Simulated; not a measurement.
# CHFGe at 10 levels of theory: results, times and hardware

CHFGe has 4 atoms, and is taken here with a charge of +1 and with spin multiplicity 2. A run at the CCSDT(Q)/cc-pVDZ level (60 basis functions) finished in 20 s, on one NVIDIA H100 GPU and 2 threads of an AMD EPYC 7R13 (Zen 3). Every run below took under a minute.

Neighbour distances: Ge–C 1.95 Å, C–F 1.30 Å, Ge–H 1.58 Å. Single points, run with an electronic-structure code. Settings: cc-pVDZ (60 functions).

| Method | Energy (hartree) | Correlation energy (hartree) | Wall time | Hardware | Notes |
| --- | --- | --- | --- | --- | --- |
| PBE | −2214.61494 | – | 3.1 s | 1 thread, AMD EPYC 7R13 (Zen 3) | unrestricted |
| r²SCAN | −2214.98526 | – | 14 s | 1 thread, AMD EPYC 7R13 (Zen 3) | unrestricted |
| HF | −2212.79468 | – | 5.5 s | 1 thread, AMD EPYC 7R13 (Zen 3) | unrestricted |
| B3LYP | −2215.10641 | – | 3.4 s | 1 thread, AMD EPYC 7R13 (Zen 3) | unrestricted |
| HSE06 | −2214.64795 | – | 3.5 s | 1 thread, AMD EPYC 7R13 (Zen 3) | unrestricted |
| ωB97M-V | −2214.90192 | – | 14 s | 1 thread, AMD EPYC 7R13 (Zen 3) | unrestricted |
| B2PLYP | −2214.52785 | – | 11 s | 1 thread, AMD EPYC 7R13 (Zen 3) | 16 frozen orbitals; unrestricted |
| RPA@PBE | −2213.34829 | −0.62743 | 4.5 s | 1 thread, AMD EPYC 7R13 (Zen 3) | 16 frozen orbitals; unrestricted |
| CCSD(T) | −2213.19128 | −0.41487 | 25 s | 1 thread, AMD EPYC 7R13 (Zen 3) | 16 frozen orbitals; restricted open-shell |
| CCSDT(Q) | −2213.19578 | −0.41936 | 20 s | 1 × NVIDIA H100 + 2 threads, AMD EPYC 7R13 (Zen 3) | 16 frozen orbitals; restricted open-shell |

No ratio to PBE is drawn for the higher levels, because of different hardware or settings or searches for a lower state. ⟨S²⟩ of the unrestricted determinant reaches 1.39, against 0.75 for a pure spin state. CCSDT(Q) lies 4.50 millihartree below CCSD(T). The T1 diagnostic reaches 0.058, so coupled cluster is less dependable here than usual.

The CCSDT(Q) run was launched with `dft run in.yaml --threads 2 --pin off --events-out ev --progress --plain --max-ram 15360MiB --backend cuda --devices 0, --max-vram 18GiB`.

Times are wall-clock times, each measured once on a shared host, where other jobs can slow it. Other jobs may have used the GPU too. The program was a development build of December 2026, and later builds may differ in speed. Unless noted, its times include a search for a lower state from other starts. Results belong to these settings; their convergence is not shown here.
